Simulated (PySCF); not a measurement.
C3H2BBrCl2 at 5 levels of theory: results, times and hardware

C3H2BBrCl2 (SMILES ClB(Cl)C1=C(Br)C1) has 9 atoms, and is taken here as neutral and with spin multiplicity 1. An NMR calculation at the B3LYP/pcSseg-1 level (167 basis functions) finished in 28 s in PySCF, on 1 thread of an Arm Neoverse N1. Every run below took under a minute.

Neighbour distances include: C–Br 1.83 Å, B–Cl 1.75 Å, C–C 1.31 to 1.53 Å, B–C 1.52 Å. NMR calculations, run with PySCF 2.14.0 (with in-house routines). Settings: pcSseg-1 (167 functions); density fitting. Each run used 1 thread of an Arm Neoverse N1.

Method     Mean C shielding (ppm)  Mean H shielding (ppm)  HOMO–LUMO gap (eV)  Wall time
LDA        73.1                    29.00                   3.16                31 s
BP86       76.1                    29.43                   3.26                36 s
B3LYP      74.4                    29.60                   4.75                28 s
CAM-B3LYP  76.9                    29.59                   7.42                42 s
WP04       67.5                    29.74                   4.32                28 s

On like hardware and at like settings, B3LYP took about as long as LDA.

Times are wall-clock times, each measured once on a host shared with other jobs, which makes it rough. The results hold for the settings shown, and need not be converged.
